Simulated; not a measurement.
LiAlO2 at 4 levels of theory: results, times and hardware

LiAlO2 has 4 atoms, and is taken here with a charge of +1 and with spin multiplicity 2. A run at the CCSD(T)/def2-TZVPP level (123 basis functions) needed 51 s, on 2 threads of an Arm Neoverse N1, building on an earlier run. Every run below took under a minute.

Neighbour distances: Al–O 1.61 to 1.65 Å, Li–O 1.65 Å. Single points, computed with an electronic-structure code. Settings: unrestricted. Hardware for each run: 2 threads of an Arm Neoverse N1.

Method     Basis                       Energy (hartree)  Correlation energy (hartree)  Wall time  Notes
PBE-D4     def2-TZVP (113 functions)   −399.94602        –                             23 s       no search from other starts; started from an earlier run
r²SCAN-D4  def2-TZVP (113 functions)   −400.15723        –                             21 s       no search from other starts; started from an earlier run
PBE0-D4    def2-TZVP (113 functions)   −399.96194        –                             45 s
CCSD(T)    def2-TZVPP (123 functions)  −399.55479        −0.54464                      51 s       7 frozen orbitals; no search from other starts; started from an earlier run

No ratio to PBE-D4/def2-TZVP is drawn for r²SCAN-D4/def2-TZVP, PBE0-D4/def2-TZVP or CCSD(T)/def2-TZVPP, because of different settings or a start from an earlier run.

The CCSD(T)/def2-TZVPP run was launched with:
    dft run in.yaml --threads 2 --pin off --events-out ev --progress --plain --max-ram 4352MiB

Times are wall-clock times, each measured once on a host shared with other jobs, which makes it rough. The program was a development build of December 2026, and later builds may differ in speed. Unless noted, its times include a search for a lower state from other starts. The results hold for the settings shown, and need not be converged.
